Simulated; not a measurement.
# The cost of calculations on CH7BeGaS

CH7BeGaS has 11 atoms, and is taken here as neutral and with spin multiplicity 1. A run at the CCSD(T)/def2-SVP level (108 basis functions) took 7.5 s, on 2 threads of an Intel Xeon 6975P-C (Granite Rapids). Every run below took under ten seconds.

Neighbour distances include: Ga–S 2.45 Å, Ga–C 2.21 Å, Be–Ga 2.42 Å, Be–S 2.11 Å. Single points, run with an electronic-structure code. Each run used 2 threads of an Intel Xeon 6975P-C (Granite Rapids).

| Method | Basis | Energy (hartree) | Correlation energy (hartree) | Wall time | Notes |
| --- | --- | --- | --- | --- | --- |
| MP2 | def2-TZVPP (238 functions) | −2378.10602 | −0.69962 | 5.4 s | 15 frozen orbitals |
| CCSD(T) | def2-SVP (108 functions) | −2377.57290 | −0.61831 | 7.5 s | 15 frozen orbitals |

No cost ratio is given, since the runs differ in settings.

The CCSD(T)/def2-SVP run was launched with `dft run input.yaml --threads 2 --pin off --max-ram 4350MiB --events-out events.jsonl --progress --plain --runs-dir runs`.

Each time is the wall time of a single run on a shared host, where other jobs can slow it. The program was a development build of December 2026, and later builds may differ in speed. Unless noted, its times include a search for a lower state from other starts. Results belong to these settings; their convergence is not shown here.
